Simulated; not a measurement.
# The cost of calculations on MnCl2

MnCl2 has 3 atoms, and is taken here with a charge of −1 and with spin multiplicity 1. A run at the CCSD(T)/def2-TZVPD level (140 basis functions) needed 61 s, on 4 threads of an Arm Neoverse V1, building on an earlier run. Every run below took under five minutes.

Neighbour distances: Mn–Cl 2.16 Å. Single points, computed with an electronic-structure code. Settings: def2-TZVPD (140 functions). Hardware for each run: 4 threads of an Arm Neoverse V1.

| Method | Energy (hartree) | Correlation energy (hartree) | HOMO–LUMO gap (eV) | Wall time | Notes |
| --- | --- | --- | --- | --- | --- |
| PBE-D4 | −2070.90535 | – | 0.08 | 4.0 s | no search from other starts; started from an earlier run |
| r²SCAN-D4 | −2071.41994 | – | 1.12 | 9.5 s | no search from other starts; started from an earlier run |
| PBE0-D4 | −2070.97544 | – | 4.11 | 26 s |  |
| CCSD(T) | −2069.71876 | −0.91500 | – | 61 s | 15 frozen orbitals; no search from other starts; started from an earlier run |

No ratio to PBE-D4 is drawn for r²SCAN-D4, PBE0-D4 or CCSD(T), because of different settings or a start from an earlier run. The highest filled level lies above zero in at least one run, where the extra charge is then held only by the finite basis.

The CCSD(T) run was launched with `dft run in.yaml --threads 4 --pin off --events-out ev --progress --plain --max-ram 3916MiB`.

Each time is the wall time of a single run on a host shared with other jobs, which makes it rough. The program was a development build of December 2026, and later builds may differ in speed. Unless noted, its times include a search for a lower state from other starts. Results belong to these settings; their convergence is not shown here.
